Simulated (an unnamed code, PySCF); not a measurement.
# Timings for C4H3BF2O: r²SCAN, CCSD(T) and more

C4H3BF2O (SMILES FBc1occc1F) has 11 atoms, and is taken here as neutral and with spin multiplicity 1. A run at the CCSD(T)/def2-SVP level (127 basis functions) needed 42 s in the unnamed code, on 2 threads of an Intel Xeon at 2.7 GHz.

Neighbour distances include: C–F 1.32 Å, C–O 1.34 to 1.38 Å, B–F 1.33 Å, C–C 1.37 to 1.42 Å. Single points, computed with the unnamed code. Hardware for each run: 2 threads of an Intel Xeon at 2.7 GHz.
- MP2 (def2-TZVPP, 290 functions; 8 frozen orbitals): 17 s; energy −453.28745 hartree, correlation energy −1.43714 hartree
- CCSD(T) (def2-SVP, 127 functions; 8 frozen orbitals): 42 s; energy −452.51918 hartree, correlation energy −1.20720 hartree

No ratio is drawn from the two times, since the runs differ in settings.

Another geometry was used too. Neighbour distances include: C–F 1.33 Å, B–F 1.32 Å, C–O 1.33 to 1.36 Å, C–C 1.37 to 1.41 Å. NMR calculation with field gradients, run with PySCF 2.14.0 (with in-house routines). Settings: pcSseg-1 (151 functions); density fitting; PBE0. Result: mean C shielding 37.9 ppm, mean H shielding 25.17 ppm, HOMO–LUMO gap 5.80 eV.

Another geometry was used too. Neighbour distances include: C–F 1.33 Å, C–O 1.33 to 1.36 Å, B–F 1.32 Å, C–C 1.37 to 1.41 Å. Single point, run with the unnamed code. Settings: def2-SVP (127 functions); no search from other starts. r²SCAN-D4 took 3.0 s on 2 threads of an Intel Xeon at 2.7 GHz. Result: energy −453.44696 hartree.

The CCSD(T)/def2-SVP run was launched with `dft run input.yaml --threads 2 --pin off --max-ram 4350MiB --events-out events.jsonl --progress --plain --runs-dir runs`.

Each time is the wall time of a single run on a host shared with other jobs, which makes it rough. The unnamed code was a development build of December 2026, and later builds may differ in speed. Unless noted, its times include a search for a lower state from other starts. Results belong to these settings; their convergence is not shown here.
